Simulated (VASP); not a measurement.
# MoSb at 3 levels of theory: results, times and hardware

The system is a crystal of composition MoSb. A run at the r²SCAN level (2 atoms, 10×10×10 k mesh) needed 3.2 min in VASP, with 1 MPI rank on an Intel Xeon Platinum 8259CL (Cascade Lake).

Cell: 2 atoms, space group F-43m, edges of 4.331 Å, angles of 60°, 28.73 Å³ per atom. Single points with fields on a grid, computed with VASP 6.6.1. Settings: plane waves to 520 eV with PAW (Mo_sv, Sb); a 10×10×10 k mesh; no spin polarisation. Each one ran with 1 MPI rank on an Intel Xeon Platinum 8259CL (Cascade Lake).

| Method | Gap (eV) | Pressure (GPa) | Wall time |
| --- | --- | --- | --- |
| LDA | none | −4.8 | 54 s |
| PBE | none | 0.0 | 52 s |
| r²SCAN | none | −1.2 | 3.2 min |

No ratio to PBE is drawn for r²SCAN, because of possibly different loads on the hosts. The time of r²SCAN includes a first step with PBE, which took 55 s. A busy host probably lengthened the runs of LDA, PBE and r²SCAN.

Each step of the r²SCAN run was launched with `mpirun -np 1 vasp_std > vasp.out`.

Times are wall-clock times, each measured once on a host shared with other jobs, which makes it rough. The results hold for the settings shown, and need not be converged.
